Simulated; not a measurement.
# CH6ClFO2Si2: results and run times by method

CH6ClFO2Si2 (SMILES CO[SiH](F)O[SiH2]Cl) has 13 atoms, and is taken here as neutral and with spin multiplicity 1. A run at the CCSD(T)/def2-TZVPP level (334 basis functions) needed 12 s, on one NVIDIA H100 GPU and 2 threads of an AMD EPYC 7R13 (Zen 3).

Neighbour distances include: Si–Cl 2.05 Å, Si–F 1.58 Å, Si–O 1.61 to 1.62 Å, C–O 1.41 Å. Single points, computed with an electronic-structure code. Each run used one NVIDIA H100 GPU and 2 threads of an AMD EPYC 7R13 (Zen 3).

| Method | Basis | Energy (hartree) | Correlation energy (hartree) | HOMO–LUMO gap (eV) | Dipole (D) | Wall time | Notes |
| --- | --- | --- | --- | --- | --- | --- | --- |
| PBE-D4 | def2-TZVPP (334 functions) | −1330.81903 | – | 6.66 | 1.66 | 4.0 s | also forces |
| r²SCAN-D4 | def2-TZVPP (334 functions) | −1331.40265 | – | 7.42 | 1.71 | 4.3 s | also forces |
| B3LYP-D4 | def2-TZVPP (334 functions) | −1331.69834 | – | 8.68 | 1.78 | 4.0 s | also forces |
| PBE0-D4 | def2-TZVPP (334 functions) | −1330.92387 | – | 9.14 | – | 4.3 s |  |
| ωB97X-V | def2-TZVPP (334 functions) | −1331.36496 | – | 13.66 | – | 8.5 s |  |
| B2PLYP | def2-TZVPP (334 functions) | −1331.06883 | – | – | – | 7.5 s | 19 frozen orbitals |
| MP2 | def2-QZVPP (618 functions) | −1329.81282 | −1.42342 | – | – | 6.0 s | 19 frozen orbitals |
| CCSD(T) | def2-TZVPP (334 functions) | −1329.75318 | −1.41045 | – | – | 12 s | 19 frozen orbitals |

No ratio to PBE-D4/def2-TZVPP is drawn for the higher levels, because of different settings or a GPU on a shared host.

The CCSD(T)/def2-TZVPP run was launched with `dft run in.yaml --threads 2 --pin off --events-out ev --progress --plain --max-ram 32768MiB --backend cuda --devices 0, --max-vram 18GiB`.

Each time is the wall time of a single run on a shared host, where other jobs can slow it. Other jobs may have used the GPU too. The program was a development build of December 2026, and later builds may differ in speed. Unless noted, its times include a search for a lower state from other starts. Results belong to these settings; their convergence is not shown here.
